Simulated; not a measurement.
# The cost of calculations on GaSiPH3

GaSiPH3 has 6 atoms, and is taken here as neutral and with spin multiplicity 2. A run at the r²SCAN-D4/def2-SVP level (83 basis functions) took 12 s, on 1 thread of an AMD EPYC (Zen 3). Every run below took under a minute.

Neighbour distances: Ga–Si 2.70 Å, Si–P 2.09 Å. No bond of normal length joins GaSiP, H, H and H, which come within 0.80 Å. Single points, computed with an electronic-structure code. Settings: unrestricted. Each run used 1 thread of an AMD EPYC (Zen 3).

| Method | Basis | Energy (hartree) | Wall time | Notes |
| --- | --- | --- | --- | --- |
| r²SCAN-D4 | def2-SVP (83 functions) | −2556.85552 | 12 s | no search from other starts |
| HF | STO-3G (39 functions) | −2525.02772 | 34 s |  |

No cost ratio is given, since the runs differ in settings. ⟨S²⟩ of the unrestricted determinant reaches 2.54, against 0.75 for a pure spin state.

The r²SCAN-D4/def2-SVP run was launched with `dft run input.yaml --threads 1 --pin off --max-ram 2610MiB --events-out events.jsonl --progress --plain --runs-dir runs`.

Each time is the wall time of a single run on a shared host, where other jobs can slow it. The times of the program are those of a development build of December 2026. Unless noted, its times include a search for a lower state from other starts. The results hold for the settings shown, and need not be converged.
